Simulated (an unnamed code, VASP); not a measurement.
What r²SCAN cost for Hg2TeO4

The system is a crystal of composition Hg2TeO4. A relaxation of cell and atoms at the r²SCAN+rVV10 level (7 atoms, 4×4×8 k mesh) finished in 2.5 h in VASP, with 1 MPI rank on an Intel Xeon (Emerald Rapids).

Starting cell: 7 atoms, space group P-42m, edges of 6.583, 6.583 and 3.327 Å, angles of 90°, 20.60 Å³ per atom. Relaxation of cell and atoms, run with VASP 6.6.1. Settings: plane waves to 660 eV with PAW (Hg, O, Te); a 4×4×8 k mesh; no spin polarisation. r²SCAN+rVV10 took 2.5 h with 1 MPI rank on an Intel Xeon (Emerald Rapids). Result: relaxed volume 20.70 Å³/atom, no gap.

The time of r²SCAN+rVV10 includes a first relaxation with PBE, which took 35 min.

Starting cell: 7 atoms, space group P1, edges of 5.418, 5.476 and 4.700 Å, angles of 90.9°, 90.4° and 90.2°, 19.92 Å³ per atom. Relaxation of cell and atoms, run with the unnamed code. Further output: fields on a grid. Settings: plane waves to 420 eV with PAW; a 4×4×4 k mesh; no spin polarisation; PBEsol. Result: relaxed volume 18.21 Å³/atom, gap 1.73 eV.

Each step of the r²SCAN+rVV10 run was launched with:
    mpirun -np 1 vasp_std > vasp.out

Times are wall-clock times, each measured once on a host shared with other jobs, which makes it rough. The unnamed code was a development build of December 2026. Gaps are read on the k mesh, which can miss the band edges. Results belong to these settings; their convergence is not shown here.
